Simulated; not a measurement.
How long does B2PLYP take for C2H2ClFO2?

C2H2ClFO2 has 8 atoms, and is taken here with a charge of −1 and with spin multiplicity 2. A run at the B2PLYP/def2-TZVP level (204 basis functions) finished in 19 s, on 4 threads of an Intel Xeon Platinum 8488C (Sapphire Rapids). Every run below took under a minute.

Neighbour distances: C–Cl 1.77 Å, C–F 1.34 Å, C–O 1.19 to 1.39 Å, C–H 1.09 to 1.10 Å. Single points, run with an electronic-structure code. Settings: unrestricted. Hardware for each run: 4 threads of an Intel Xeon Platinum 8488C (Sapphire Rapids).

Method  Basis                      Energy (hartree)  Wall time  Notes
PBEsol  6-31G* (92 functions)      −785.50426        1.3 s
B2PLYP  def2-TZVP (204 functions)  −787.65575        19 s       10 frozen orbitals; also forces

No ratio is drawn from the two times, since the runs differ in settings.

The B2PLYP/def2-TZVP run was launched with:
    dft run in.yaml --threads 4 --pin off --events-out ev --progress --plain --max-ram 10444MiB

Times are wall-clock times, each measured once on a host shared with other jobs, which makes it rough. The times of the program are those of a development build of December 2026. Unless noted, its times include a search for a lower state from other starts. Results belong to these settings; their convergence is not shown here.
